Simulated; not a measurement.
# LiScW2O8 at 3 levels of theory: results, times and hardware

The system is a periodic cell of composition LiScW2O8. A run at the r²SCAN level (24 atoms, 3×3×5 k mesh) took 2.2 min, on 1 thread of an Arm Neoverse V1.

Cell: 24 atoms, space group C2/c, edges of 7.553, 7.553 and 5.075 Å, angles of 90.8°, 90.8° and 100.4°, 11.86 Å³ per atom. Single points with forces, stress, populations and field gradients, run with an electronic-structure code. Settings: a 3×3×5 k mesh; no spin polarisation. Each run used 1 thread of an Arm Neoverse V1.

| Method | Basis | Gap (eV) | Pressure (GPa) | Largest force (eV/Å) | Wall time |
| --- | --- | --- | --- | --- | --- |
| PBE | PAW, 420 eV | 3.07 | −6.0 | 1.168 | 61 s |
| PBEsol | PAW, 420 eV | 3.02 | −11.4 | 1.345 | 66 s |
| r²SCAN | PAW, 500 eV | 3.41 | −11.5 | 1.624 | 2.2 min |

No ratio to PBE is drawn for r²SCAN, since the runs differ in settings. The forces show that the atoms are well away from equilibrium.

The r²SCAN run was launched with `dft run input.yaml --threads 1 --pin off --max-ram 2560MiB --backend cpu --events-out ev --progress --plain --runs-dir out`.

Each time is the wall time of a single run on a shared host, where other jobs can slow it. The times of the program are those of a development build of December 2026. Gaps are read on the k mesh, which can miss the band edges. The results hold for the settings shown, and need not be converged.
